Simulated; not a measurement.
Timings for AlPH4: PBE, CCSDT(Q) and more

AlPH4 has 6 atoms, and is taken here with a charge of +1 and with spin multiplicity 4, which need not be its ground state. A run at the CCSDT(Q)/cc-pVDZ level (56 basis functions) finished in 1.9 min, on 1 thread of an Arm Neoverse V2. Every run below took under five minutes.

Neighbour distances: Al–P 2.44 Å, P–H 1.41 to 1.42 Å, Al–H 1.60 to 1.67 Å. Single points, run with an electronic-structure code. Each one ran with 1 thread of an Arm Neoverse V2.

Method    Basis                   Energy (hartree)  Correlation energy (hartree)  Wall time  Notes
LDA       cc-pVDZ (56 functions)  −583.31902        –                             1.7 s      unrestricted
PBE       cc-pVDZ (56 functions)  −585.38842        –                             2.7 s      unrestricted
r²SCAN    cc-pVDZ (56 functions)  −585.63986        –                             7.0 s      unrestricted; also forces
HF        cc-pVDZ (56 functions)  −584.54109        –                             1.2 s      unrestricted
B3LYP     cc-pVDZ (56 functions)  −585.73156        –                             3.5 s      unrestricted
HSE06     cc-pVDZ (56 functions)  −585.43011        –                             4.0 s      unrestricted
ωB97M-V   cc-pVDZ (56 functions)  −585.62026        –                             18 s       unrestricted; also forces
B2PLYP    cc-pVDZ (56 functions)  −585.42436        –                             4.2 s      10 frozen orbitals; unrestricted
MP2       cc-pVDZ (56 functions)  −584.68841        −0.15180                      1.5 s      10 frozen orbitals; restricted open-shell
RPA@PBE   cc-pVDZ (56 functions)  −584.87366        −0.36591                      5.5 s      10 frozen orbitals; unrestricted
CCSD(T)   cc-pVDZ (56 functions)  −584.73756        −0.19647                      8.0 s      10 frozen orbitals; unrestricted
CCSDT     STO-3G (22 functions)   −577.95577        −0.08316                      0.39 s     10 frozen orbitals; unrestricted; no search from other starts
CCSDT(Q)  cc-pVDZ (56 functions)  −584.73997        −0.19887                      1.9 min    10 frozen orbitals; unrestricted

No ratio to PBE/cc-pVDZ is drawn for the higher levels, because of different settings or searches for a lower state. CCSDT(Q)/cc-pVDZ lies 2.41 millihartree below CCSD(T)/cc-pVDZ. The T1 diagnostic reaches 0.079, so coupled cluster is less dependable here than usual.

The CCSDT(Q)/cc-pVDZ run was launched with:
    dft run in.yaml --threads 1 --pin off --events-out ev --progress --plain --max-ram 2393MiB

Times are wall-clock times, each measured once on a shared host, where other jobs can slow it. The times of the program are those of a development build of December 2026. Unless noted, its times include a search for a lower state from other starts. The results hold for the settings shown, and need not be converged.
